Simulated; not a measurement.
# The cost of calculations on InGa62O96

The system is a supercell of composition InGa62O96 with a charge of −3 per cell. A run at the HSE06 level (159 atoms, 1×1×1 k mesh) finished in 31 s, on one NVIDIA H100 GPU and 4 threads of an AMD EPYC 7R13 (Zen 3).

Cell: 159 atoms, edges of 12.456, 12.333 and 11.754 Å, angles of 90°, 103.7° and 90°, 11.03 Å³ per atom. Single points with forces, computed with an electronic-structure code. Settings: no spin polarisation. Hardware for each run: one NVIDIA H100 GPU and 4 threads of an AMD EPYC 7R13 (Zen 3).

| Method | Basis | k mesh | Gap (eV) | Largest force (eV/Å) | Wall time |
| --- | --- | --- | --- | --- | --- |
| PBE | PAW (an earlier set), 420 eV | 1×1×1 shifted | 2.14 | 0.025 | 6.3 s |
| r²SCAN | PAW (an earlier set), 500 eV | 1×1×1 | 1.90 | 0.502 | 4.7 s |
| HSE06 | PAW (an earlier set), 420 eV | 1×1×1 | 3.02 | 0.663 | 31 s |

No ratio to PBE is drawn for r²SCAN or HSE06, since the runs differ in settings.

Each time is the wall time of a single run on a shared host, where other jobs can slow it. Other jobs may have used the GPU too. The times of the program are those of a development build of December 2026. Gaps lie between the cell's highest filled and lowest empty level on the k mesh. Results belong to these settings; their convergence is not shown here.
